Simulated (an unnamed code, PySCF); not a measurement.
# Timings for C4H7N3Si: CCSD(T) and more

C4H7N3Si (SMILES [SiH3]Nc1ccnnc1) has 15 atoms, and is taken here as neutral and with spin multiplicity 1. A run at the CCSD(T)/def2-SVP level (151 basis functions) needed 43 s in the unnamed code, on 4 threads of an Arm Neoverse V1.

Neighbour distances include: Si–N 1.74 Å, N–N 1.30 Å, C–N 1.31 to 1.36 Å, C–C 1.39 to 1.41 Å. TDDFT calculations with polarisability, run with PySCF 2.14.0 (with in-house routines). Settings: density fitting. Each one ran with 1 thread of an AMD EPYC 7B13 (Zen 3).
- BLYP (pcseg-1, 151 functions; 6 singlets and 2 triplets; Tamm–Dancoff; continuum solvent, chloroform): lowest singlet excitation 3.43 eV, HOMO–LUMO gap 3.16 eV
- PBE0 (def2-SVPD, 220 functions; 6 singlets and 2 triplets): lowest singlet excitation 3.62 eV, HOMO–LUMO gap 5.32 eV

Another geometry was used too. Neighbour distances include: Si–N 1.77 Å, N–N 1.34 Å, C–N 1.33 to 1.38 Å, C–C 1.40 to 1.42 Å. Single points, computed with the unnamed code. Hardware for each run: 4 threads of an Arm Neoverse V1.
- MP2 (def2-TZVPP, 357 functions; 12 frozen orbitals): 14 s; energy −609.28318 hartree, correlation energy −1.35702 hartree
- CCSD(T) (def2-SVP, 151 functions; 12 frozen orbitals): 43 s; energy −608.66650 hartree, correlation energy −1.20502 hartree

No ratio is drawn from the two times, since the runs differ in settings.

Neighbour distances include: Si–N 1.74 Å, N–N 1.30 Å, C–N 1.31 to 1.36 Å, C–C 1.39 to 1.41 Å. Single point, run with the unnamed code. Settings: def2-SVP (151 functions); no search from other starts. r²SCAN-D4 took 2.6 s on 4 threads of an Arm Neoverse V1. Result: energy −609.82419 hartree.

The CCSD(T)/def2-SVP run was launched with `dft run input.yaml --threads 4 --pin off --max-ram 7830MiB --events-out events.jsonl --progress --plain --runs-dir runs`.

Each time is the wall time of a single run on a host shared with other jobs, which makes it rough. The times of the unnamed code are those of a development build of December 2026. Unless noted, its times include a search for a lower state from other starts. Results belong to these settings; their convergence is not shown here.
